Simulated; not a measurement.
# CuAl6 at 3 levels of theory: results, times and hardware

CuAl6 has 7 atoms, and is taken here with a charge of −1 and with spin multiplicity 1. A run at the PBE0-D4/def2-TZVPD level (306 basis functions) finished in 12 s, on 4 threads of an Arm Neoverse V2. Every run below took under a minute.

Neighbour distances: Cu–Al 2.45 to 2.46 Å, Al–Al 2.54 to 2.91 Å. Single points, run with an electronic-structure code. Settings: def2-TZVPD (306 functions); no search from other starts. Each one ran with 4 threads of an Arm Neoverse V2.

| Method | Energy (hartree) | HOMO–LUMO gap (eV) | Wall time | Notes |
| --- | --- | --- | --- | --- |
| PBE-D4 | −3094.28563 | 1.05 | 6.0 s | started from an earlier run |
| CAM-B3LYP-D4 | −3095.33092 | 3.67 | 15 s | started from an earlier run |
| PBE0-D4 | −3094.37230 | 2.10 | 12 s |  |

No ratio to PBE-D4 is drawn for CAM-B3LYP-D4 or PBE0-D4, because of different settings or a start from an earlier run.

The PBE0-D4 run was launched with `dft run in.yaml --threads 4 --pin off --events-out ev --progress --plain --max-ram 4787MiB`.

Each time is the wall time of a single run on a host shared with other jobs, which makes it rough. The program was a development build of December 2026, and later builds may differ in speed. Results belong to these settings; their convergence is not shown here.
